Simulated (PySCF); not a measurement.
# CH7BFPSi at 5 levels of theory: results, times and hardware

CH7BFPSi (SMILES CB(F)P[SiH3]) has 12 atoms, and is taken here as neutral and with spin multiplicity 1. An NMR calculation at the B3LYP/pcSseg-2 level (292 basis functions) took 36 s in PySCF, on 1 thread of an Arm Neoverse V2. Every run below took under a minute.

Neighbour distances include: Si–P 2.25 Å, B–P 1.92 Å, B–F 1.34 Å, B–C 1.56 Å. NMR calculations, computed with PySCF 2.14.0 (with in-house routines). Settings: pcSseg-2 (292 functions); density fitting. Hardware for each run: 1 thread of an Arm Neoverse V2.

| Method | Mean C shielding (ppm) | Mean H shielding (ppm) | HOMO–LUMO gap (eV) | Wall time |
| --- | --- | --- | --- | --- |
| B97-D | 169.0 | 29.00 | 4.58 | 41 s |
| PBE | 168.3 | 28.68 | 4.44 | 41 s |
| B3LYP | 168.7 | 29.01 | 6.05 | 36 s |
| B97-2 | 173.0 | 28.98 | 6.24 | 33 s |
| PBE0 | 173.1 | 28.82 | 6.46 | 34 s |

At the same numerical settings on the same kind of machine, PBE0 took about 0.82 times as long as PBE. A ratio under one can come from fewer iterations or a quieter host.

Times are wall-clock times, each measured once on a shared host, where other jobs can slow it. The results hold for the settings shown, and need not be converged.
